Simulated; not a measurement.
# Timings for Ir3Rh2: PBE, r²SCAN and more

The system is a crystal of composition Ir3Rh2. A run at the r²SCAN level (10 atoms, 18×18×2 k mesh) finished in 7.8 min, on 1 thread of an Arm Neoverse V2.

Cell: 10 atoms, space group P6_3/mmc, edges of 2.740, 2.740 and 22.116 Å, angles of 90°, 90° and 120°, 14.38 Å³ per atom. Single points with forces and stress, run with an electronic-structure code. Settings: no spin polarisation.

| Method | Basis | k mesh | Gap (eV) | Pressure (GPa) | Largest force (eV/Å) | Wall time | Hardware | Notes |
| --- | --- | --- | --- | --- | --- | --- | --- | --- |
| LDA | PAW, 420 eV | 18×18×2 | none | −16.5 | 0.031 | 60 s | 4 threads, Arm Neoverse V2 | also bands on a path, DOS, Bader charges, populations and fields on a grid |
| PBE | PAW, 420 eV | 12×12×1 | none | 0.4 | 0.021 | 2.7 s | 4 threads, Arm Neoverse V2 |  |
| r²SCAN | PAW, 500 eV | 18×18×2 | none | −6.9 | 0.030 | 7.8 min | 1 thread, Arm Neoverse V2 | also bands on a path, DOS, Bader charges, populations and fields on a grid |

No ratio to PBE is drawn for r²SCAN, since the runs differ in hardware and settings.

The r²SCAN run was launched with `dft run input.yaml --threads 1 --pin off --max-ram 2560MiB --backend cpu --events-out ev --progress --plain --runs-dir out`.

Each time is the wall time of a single run on a host shared with other jobs, which makes it rough. The times of the program are those of a development build of December 2026. Results belong to these settings; their convergence is not shown here.
